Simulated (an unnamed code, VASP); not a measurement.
# How long does HSE06 take for Si23NO48?

The system is a supercell of composition Si23NO48 with a charge of −1 per cell. A run at the HSE06 level (72 atoms, 1×1×1 k mesh) took 43 s in the unnamed code, on 8 threads of an Intel Xeon Platinum 8488C (Sapphire Rapids), building on an earlier run.

Cell: 72 atoms, edges of 10.042, 10.042 and 11.019 Å, angles of 90°, 90° and 120°, 13.36 Å³ per atom. Single points with forces, run with the unnamed code. Settings: no spin polarisation. Each one ran with 8 threads of an Intel Xeon Platinum 8488C (Sapphire Rapids).

| Method | Basis | k mesh | Gap (eV) | Largest force (eV/Å) | Wall time | Notes |
| --- | --- | --- | --- | --- | --- | --- |
| PBE | PAW (an earlier set), 420 eV | 2×2×2 shifted | 1.49 | 0.032 | 21 s | started from an earlier run; also populations and analysis of states |
| r²SCAN | PAW (an earlier set), 500 eV | 1×1×1 | 1.76 | 0.576 | 6.5 s |  |
| HSE06 | PAW (an earlier set), 420 eV | 1×1×1 | 2.72 | 1.665 | 43 s | started from an earlier run; also populations and analysis of states |

No ratio to PBE is drawn for r²SCAN or HSE06, since the runs differ in settings.

The cell is the same as above. Single point with forces and stress, computed with VASP 6.6.1. Settings: plane waves to 520 eV with PAW (N, O, Si); a 1×1×1 k mesh; no spin polarisation; HSE06 (PRECFOCK = Fast). Result: largest force 1.304 eV/Å.

The forces show that the atoms are well away from equilibrium.

The HSE06 (unnamed code) run was launched with `dft run input.yaml --threads 8 --pin off --max-ram 19783MiB --backend cpu --events-out ev --progress --plain --runs-dir out`.

Each time is the wall time of a single run on a shared host, where other jobs can slow it. The times of the unnamed code are those of a development build of December 2026. Gaps lie between the cell's highest filled and lowest empty level on the k mesh. The 1×1×1 mesh is coarse, and a denser one would cost more. The results hold for the settings shown, and need not be converged.
